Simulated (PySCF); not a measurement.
# C7H6O3 at 3 levels of theory: results, times and hardware

C7H6O3 (SMILES COC1=CC=CC(=O)C1=O) has 16 atoms, and is taken here as neutral and with spin multiplicity 1. An NMR calculation at the B3LYP/pcSseg-1 level (200 basis functions) took 33 s in PySCF, on 1 thread of an Arm Neoverse V1. Every run below took under a minute.

Neighbour distances: C–O 1.21 to 1.42 Å, C–C 1.35 to 1.55 Å, C–H 1.08 to 1.09 Å. NMR calculations, computed with PySCF 2.14.0 (with in-house routines). Settings: pcSseg-1 (200 functions); density fitting. Each one ran with 1 thread of an Arm Neoverse V1.
- HCTH407 (continuum solvent, chloroform): 25 s; mean C shielding 47.1 ppm, mean H shielding 26.26 ppm, HOMO–LUMO gap 1.24 eV
- B3LYP (also field gradients and a triplet excitation): 33 s; mean C shielding 40.2 ppm, mean H shielding 26.52 ppm, HOMO–LUMO gap 2.73 eV
- PBE0 (also field gradients and a triplet excitation): 36 s; mean C shielding 46.0 ppm, mean H shielding 26.35 ppm, HOMO–LUMO gap 3.09 eV

No ratio to HCTH407 is drawn for B3LYP or PBE0, since the runs differ in settings.

Times are wall-clock times, each measured once on a shared host, where other jobs can slow it. Results belong to these settings; their convergence is not shown here.
